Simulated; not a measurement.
# CuSiHOF2: results and run times by method

CuSiHOF2 has 6 atoms, and is taken here as neutral and with spin multiplicity 1. A run at the r²SCAN-D4/def2-SVP level (96 basis functions) took 4.8 s, on 1 thread of an Arm Neoverse V1. Every run below took under ten seconds.

Neighbour distances include: Cu–Si 2.36 Å, Cu–F 1.71 Å, Cu–O 1.80 Å, Si–O 1.53 Å. No bond of normal length joins CuSiOF and HF, which come within 1.60 Å. Single points, run with an electronic-structure code. Hardware for each run: 1 thread of an Arm Neoverse V1.

| Method | Basis | Energy (hartree) | Wall time | Notes |
| --- | --- | --- | --- | --- |
| r²SCAN-D4 | def2-SVP (96 functions) | −2204.88902 | 4.8 s | no search from other starts |
| HF | STO-3G (43 functions) | −2176.29258 | 3.9 s |  |

No ratio is drawn from the two times, since the runs differ in settings.

The r²SCAN-D4/def2-SVP run was launched with `dft run input.yaml --threads 1 --pin off --max-ram 2610MiB --events-out events.jsonl --progress --plain --runs-dir runs`.

Each time is the wall time of a single run on a host shared with other jobs, which makes it rough. The program was a development build of December 2026, and later builds may differ in speed. Unless noted, its times include a search for a lower state from other starts. The results hold for the settings shown, and need not be converged.
